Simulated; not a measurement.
# How long does PBE0 take for WB12?

WB12 has 13 atoms, and is taken here as neutral and with spin multiplicity 1. A run at the PBE0-D4/def2-TZVP level (412 basis functions) finished in 1.7 min, on 4 threads of an Arm Neoverse V2, building on an earlier run.

Neighbour distances: W–B 1.95 to 2.18 Å, B–B 1.54 to 1.91 Å. Single points, computed with an electronic-structure code. Settings: def2-TZVP (412 functions); no search from other starts; core potential; started from an earlier run. Each run used 4 threads of an Arm Neoverse V2.
- PBE-D4 (also forces): 15 s; energy −364.73467 hartree, dipole 4.99 D
- r²SCAN-D4: 29 s; energy −364.97077 hartree, HOMO–LUMO gap 0.09 eV
- PBE0-D4: 1.7 min; energy −364.69640 hartree, HOMO–LUMO gap 1.34 eV

No ratio to PBE-D4 is drawn for r²SCAN-D4 or PBE0-D4, since the runs differ in settings.

The PBE0-D4 run was launched with `dft run in.yaml --threads 4 --pin off --events-out ev --progress --plain --max-ram 6963MiB`.

Each time is the wall time of a single run on a shared host, where other jobs can slow it. The program was a development build of December 2026, and later builds may differ in speed. Results belong to these settings; their convergence is not shown here.
